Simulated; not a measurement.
# What HF and r²SCAN cost for C5H6N2Si

C5H6N2Si (SMILES N#Cc1ccc([SiH3])[nH]1) has 14 atoms, and is taken here as neutral and with spin multiplicity 1. A run at the r²SCAN-D4/def2-SVP level (146 basis functions) took 6.0 s, on 2 threads of an Intel Xeon at 2.5 GHz (Skylake/Cascade Lake). Every run below took under ten seconds.

Neighbour distances include: Si–C 1.87 Å, C–N 1.15 to 1.37 Å, C–C 1.39 to 1.40 Å, Si–H 1.46 to 1.47 Å. Single points, computed with an electronic-structure code. Each run used 2 threads of an Intel Xeon at 2.5 GHz (Skylake/Cascade Lake).
- r²SCAN-D4 (def2-SVP, 146 functions; no search from other starts): 6.0 s; energy −592.59917 hartree, HOMO–LUMO gap 4.40 eV
- HF (STO-3G, 50 functions): 0.98 s; energy −583.56642 hartree

No ratio is drawn from the two times, since the runs differ in settings.

The r²SCAN-D4/def2-SVP run was launched with `dft run input.yaml --threads 2 --pin off --max-ram 5220MiB --events-out events.jsonl --progress --plain --runs-dir runs`.

Each time is the wall time of a single run on a shared host, where other jobs can slow it. The times of the program are those of a development build of December 2026. Unless noted, its times include a search for a lower state from other starts. The results hold for the settings shown, and need not be converged.
